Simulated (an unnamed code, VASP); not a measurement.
# Na32H33: PBEsol and HSE06

The system is a supercell of composition Na32H33 with a charge of +1 per cell. A run at the HSE06 level (65 atoms, 1×1×1 shifted k mesh) needed 12 s in the unnamed code, on one NVIDIA GB300 GPU and 8 threads of an Arm Neoverse V2.

Cell: 65 atoms, edges of 9.586 Å, angles of 90°, 13.55 Å³ per atom. Single point with forces, populations and analysis of states, run with the unnamed code. Settings: plane waves to 420 eV with PAW; a 1×1×1 shifted k mesh; no spin polarisation; symmetry off. HSE06 took 12 s on one NVIDIA GB300 GPU and 8 threads of an Arm Neoverse V2. Result: largest force 0.653 eV/Å.

At one k point in this cell, the results of HSE06 may be off. The forces show that the atoms are well away from equilibrium.

Cell: 65 atoms, edges of 9.586 Å, angles of 90°, 13.55 Å³ per atom. Its atoms' positions may differ from those above. Single point with forces, stress and fields on a grid, run with VASP 6.6.1. Settings: plane waves to 520 eV with PAW (H, Na_pv); a 1×1×1 shifted k mesh; no spin polarisation; symmetry off; PBEsol. Result: largest force 0.007 eV/Å.

A busy host probably lengthened the run of PBEsol.

The HSE06 run was launched with `dft run in.yaml --threads 8 --pin off --max-ram 118750MiB --runs-dir r --events-out ev --progress --plain --backend cuda --devices 0,`.

Times are wall-clock times, each measured once on a host shared with other jobs, which makes it rough. Other jobs may have used the GPU too. The unnamed code was a development build of December 2026, and later builds may differ in speed. Results belong to these settings; their convergence is not shown here.
